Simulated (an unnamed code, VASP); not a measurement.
# Timings for Ge16Si16: HSE06 and more

The system is an interface cell of composition Ge16Si16. A run at the HSE06 level (32 atoms, 4×4×1 k mesh) took 2.6 min in the unnamed code, on one NVIDIA H100 GPU and 4 threads of an AMD EPYC 7R13 (Zen 3).

Cell: 32 atoms, edges of 4.013, 4.013 and 43.453 Å, angles of 90°. Single points with forces, populations and analysis of states, run with the unnamed code. Settings: a 4×4×1 k mesh; no spin polarisation. Hardware for each run: one NVIDIA H100 GPU and 4 threads of an AMD EPYC 7R13 (Zen 3).

| Method | Basis | Gap (eV) | Largest force (eV/Å) | Wall time |
| --- | --- | --- | --- | --- |
| r²SCAN | PAW, 500 eV | none | 0.037 | 12 s |
| HSE06 | PAW, 420 eV | 0.17 | 0.022 | 2.6 min |

No cost ratio is given, since the runs differ in settings.

Another structure of this composition: 32 atoms, edges of 3.868, 5.470 and 32.170 Å, angles of 90°. Single point with forces, stress and fields on a grid, computed with VASP 6.6.1. Settings: plane waves to 410 eV with PAW (Ge_d, Si); an 8×6×1 k mesh; no spin polarisation. PBE result: no gap, largest force 0.007 eV/Å.

The HSE06 run was launched with `dft run in.yaml --threads 4 --pin off --max-ram 42750MiB --runs-dir r --events-out ev --progress --plain --backend cuda --devices 0, --max-vram 37GiB`.

Times are wall-clock times, each measured once on a host shared with other jobs, which makes it rough. Other jobs may have used the GPU too. The unnamed code was a development build of December 2026, and later builds may differ in speed. Gaps lie between the cell's highest filled and lowest empty level on the k mesh. Results belong to these settings; their convergence is not shown here.
